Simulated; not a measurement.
# The cost of calculations on CHClFSi2

CHClFSi2 (SMILES C#[Si][Si](F)Cl) has 6 atoms, and is taken here as neutral and with spin multiplicity 2. A run at the r²SCAN-D4/def2-SVP level (87 basis functions) took 5.7 s, on 2 threads of an Arm Neoverse V2. Every run below took under ten seconds.

Neighbour distances include: Si–Cl 2.08 Å, Si–Si 2.26 Å, Si–F 1.65 Å, Si–C 1.71 Å. Single points, computed with an electronic-structure code. Settings: unrestricted. Each one ran with 2 threads of an Arm Neoverse V2.

| Method | Basis | Energy (hartree) | Wall time | Notes |
| --- | --- | --- | --- | --- |
| r²SCAN-D4 | def2-SVP (87 functions) | −1177.06429 | 5.7 s | no search from other starts |
| HF | STO-3G (38 functions) | −1161.68112 | 1.4 s |  |

No ratio is drawn from the two times, since the runs differ in settings. ⟨S²⟩ of the unrestricted determinant reaches 2.27, against 0.75 for a pure spin state.

The r²SCAN-D4/def2-SVP run was launched with `dft run input.yaml --threads 2 --pin off --max-ram 4350MiB --events-out events.jsonl --progress --plain --runs-dir runs`.

Each time is the wall time of a single run on a host shared with other jobs, which makes it rough. The program was a development build of December 2026, and later builds may differ in speed. Unless noted, its times include a search for a lower state from other starts. Results belong to these settings; their convergence is not shown here.
